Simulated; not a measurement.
# C2H8BSeZn at 2 levels of theory: results, times and hardware

C2H8BSeZn has 13 atoms, and is taken here with a charge of +1 and with spin multiplicity 1. A run at the r²SCAN-D4/def2-SVP level (145 basis functions) finished in 7.5 s, on 2 threads of an Intel Xeon at 2.5 GHz (Skylake/Cascade Lake). Every run below took under ten seconds.

Neighbour distances include: C–Se 1.94 to 1.97 Å, Zn–B 2.09 Å, B–C 1.62 Å, Se–H 1.46 Å. Single points, computed with an electronic-structure code. Hardware for each run: 2 threads of an Intel Xeon at 2.5 GHz (Skylake/Cascade Lake).

| Method | Basis | Energy (hartree) | Wall time | Notes |
| --- | --- | --- | --- | --- |
| r²SCAN-D4 | def2-SVP (145 functions) | −4285.81520 | 7.5 s | no search from other starts |
| HF | STO-3G (59 functions) | −4234.49213 | 7.2 s |  |

No ratio is drawn from the two times, since the runs differ in settings.

The r²SCAN-D4/def2-SVP run was launched with `dft run input.yaml --threads 2 --pin off --max-ram 4350MiB --events-out events.jsonl --progress --plain --runs-dir runs`.

Times are wall-clock times, each measured once on a shared host, where other jobs can slow it. The program was a development build of December 2026, and later builds may differ in speed. Unless noted, its times include a search for a lower state from other starts. The results hold for the settings shown, and need not be converged.
